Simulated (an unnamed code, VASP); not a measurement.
# The cost of calculations on Sn10C10

The system is a slab of composition Sn10C10. A run at the HSE06 level (20 atoms, 4×3×1 k mesh) needed 12 s in the unnamed code, on one NVIDIA GB200 GPU and 8 threads of an Arm Neoverse V2.

Cell: 20 atoms, edges of 3.560, 5.034 and 29.018 Å, angles of 90°. Single point with forces, populations and analysis of states, run with the unnamed code. Settings: plane waves to 420 eV with PAW; a 4×3×1 k mesh; no spin polarisation. HSE06 took 12 s on one NVIDIA GB200 GPU and 8 threads of an Arm Neoverse V2. Result: gap 1.16 eV, largest force 0.175 eV/Å.

The cell is the same as above. Single point with forces, stress and fields on a grid, run with VASP 6.6.1. Settings: plane waves to 520 eV with PAW (C, Sn_d); a 6×4×1 k mesh; no spin polarisation; PBEsol. Result: gap 0.49 eV, largest force 0.013 eV/Å.

The HSE06 run was launched with `dft run in.yaml --threads 8 --pin off --max-ram 118750MiB --runs-dir r --events-out ev --progress --plain --backend cuda --devices 0, --max-vram 170GiB`.

Each time is the wall time of a single run on a host shared with other jobs, which makes it rough. Other jobs may have used the GPU too. The times of the unnamed code are those of a development build of December 2026. Gaps lie between the cell's highest filled and lowest empty level on the k mesh. The results hold for the settings shown, and need not be converged.
